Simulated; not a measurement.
# CH3AlFSi at 2 levels of theory: results, times and hardware

CH3AlFSi (SMILES C=[Si+][AlH][F]) has 7 atoms, and is taken here with a charge of +1 and with spin multiplicity 1. A run at the r²SCAN-D4/def2-SVP level (79 basis functions) finished in 1.1 s, on 1 thread of an Intel Xeon 6975P-C (Granite Rapids).

Neighbour distances include: Al–Si 2.48 Å, Al–F 1.63 Å, Si–C 1.75 Å, Al–H 1.51 Å. Single points, computed with an electronic-structure code. Hardware for each run: 1 thread of an Intel Xeon 6975P-C (Granite Rapids).

| Method | Basis | Energy (hartree) | HOMO–LUMO gap (eV) | Wall time | Notes |
| --- | --- | --- | --- | --- | --- |
| r²SCAN-D4 | def2-SVP (79 functions) | −670.96176 | 1.60 | 1.1 s | no search from other starts |
| HF | STO-3G (31 functions) | −661.57458 | – | 0.12 s |  |

No ratio is drawn from the two times, since the runs differ in settings.

The r²SCAN-D4/def2-SVP run was launched with `dft run input.yaml --threads 1 --pin off --max-ram 2610MiB --events-out events.jsonl --progress --plain --runs-dir runs`.

Times are wall-clock times, each measured once on a host shared with other jobs, which makes it rough. The program was a development build of December 2026, and later builds may differ in speed. Unless noted, its times include a search for a lower state from other starts. The results hold for the settings shown, and need not be converged.
